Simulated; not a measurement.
# The cost of calculations on BSi2H6OF

BSi2H6OF (SMILES FBO[SiH2][SiH3]) has 11 atoms, and is taken here as neutral and with spin multiplicity 1. A run at the CCSD(T)/def2-TZVPP level (261 basis functions) needed 2.5 min, on 4 threads of an Arm Neoverse V1. Every run below took under five minutes.

Neighbour distances include: Si–Si 2.34 Å, Si–O 1.67 Å, B–F 1.33 Å, B–O 1.34 Å. Single points, run with an electronic-structure code. Each one ran with 4 threads of an Arm Neoverse V1.

| Method | Basis | Energy (hartree) | Correlation energy (hartree) | HOMO–LUMO gap (eV) | Dipole (D) | Wall time | Notes |
| --- | --- | --- | --- | --- | --- | --- | --- |
| PBE-D4 | def2-TZVPP (261 functions) | −782.23035 | – | 5.80 | 0.77 | 2.6 s | also forces |
| r²SCAN-D4 | def2-TZVPP (261 functions) | −782.60619 | – | 6.37 | 0.74 | 4.7 s | also forces |
| PBE0-D4 | def2-TZVPP (261 functions) | −782.29895 | – | 7.86 | – | 3.0 s |  |
| ωB97M-V | def2-TZVPP (261 functions) | −782.64138 | – | 11.68 | 0.74 | 12 s | also forces |
| ωB97X-V | def2-TZVPP (261 functions) | −782.59937 | – | 12.22 | – | 8.5 s |  |
| B2PLYP | def2-TZVPP (261 functions) | −782.38524 | – | – | – | 6.0 s | 13 frozen orbitals |
| MP2 | def2-QZVPP (491 functions) | −781.53167 | −0.89530 | – | – | 21 s | 13 frozen orbitals |
| CCSD(T) | def2-TZVPP (261 functions) | −781.51405 | −0.90544 | – | – | 2.5 min | 13 frozen orbitals |

On like hardware and at like settings, r²SCAN-D4/def2-TZVPP took about 1.8 times as long as PBE-D4/def2-TZVPP, and ωB97M-V/def2-TZVPP about 4.7 times. No ratio to PBE-D4/def2-TZVPP is drawn for the other higher levels, since the runs differ in settings.

The CCSD(T)/def2-TZVPP run was launched with `dft run in.yaml --threads 4 --pin off --events-out ev --progress --plain --max-ram 10444MiB`.

Times are wall-clock times, each measured once on a shared host, where other jobs can slow it. The program was a development build of December 2026, and later builds may differ in speed. Unless noted, its times include a search for a lower state from other starts. The results hold for the settings shown, and need not be converged.
